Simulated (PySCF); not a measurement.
What revPBE and ωB97X cost for HoH8O4

HoH8O4 has 13 atoms, and is taken here with a charge of +3 and with spin multiplicity 1. A run at the ωB97X level (129 basis functions) took 12 s in PySCF, on 2 threads of an Arm Neoverse V1, building on an earlier run. Every run below took under a minute.

Neighbour distances: Ho–O 2.27 Å, O–H 0.99 Å. Single points with forces, computed with PySCF 2.14.0. Settings: Ho lcecp-1-SVP with ECP56, O def2-SVP, H def2-SVP (129 functions); density fitting; 10 f electrons in the core, outside the multiplicity; started from an earlier run. Each run used 2 threads of an Arm Neoverse V1.

Method  Energy (hartree)  HOMO–LUMO gap (eV)  Wall time
revPBE  −342.10889        6.44                8.8 s
r²SCAN  −342.03817        7.16                15 s
HF      −340.23093        17.93               4.3 s
ωB97X   −342.10908        14.12               12 s

No ratio to revPBE is drawn for r²SCAN or ωB97X, because of a start from an earlier run.

The ωB97X run was launched with:
    OMP_NUM_THREADS=2 python run.py

Times are wall-clock times, each measured once on a shared host, where other jobs can slow it. The results hold for the settings shown, and need not be converged.
